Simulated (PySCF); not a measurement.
# C6H10OS at 2 levels of theory: results, times and hardware

C6H10OS (SMILES CS(=O)C1CC12CC2) has 18 atoms, and is taken here as neutral and with spin multiplicity 1. An NMR calculation at the PBE0/def2-SVP level (166 basis functions) needed 48 s in PySCF, on 1 thread of an Intel Xeon at 2.7 GHz.

Neighbour distances: S–O 1.46 Å, C–S 1.84 to 1.85 Å, C–C 1.47 to 1.51 Å, C–H 1.08 Å. NMR calculations, computed with PySCF 2.14.0 (with in-house routines). Settings: density fitting. Each run used 1 thread of an Intel Xeon at 2.7 GHz.

| Method | Basis | Mean C shielding (ppm) | Mean H shielding (ppm) | HOMO–LUMO gap (eV) | Wall time | Notes |
| --- | --- | --- | --- | --- | --- | --- |
| LC-ωPBE | pcSseg-0 (96 functions) | 179.5 | 31.63 | 12.34 | 22 s | continuum solvent, cyclohexane; also field gradients |
| PBE0 | def2-SVP (166 functions) | 175.9 | 30.47 | 7.59 | 48 s |  |

No ratio is drawn from the two times, since the runs differ in settings.

Times are wall-clock times, each measured once on a host shared with other jobs, which makes it rough. Results belong to these settings; their convergence is not shown here.
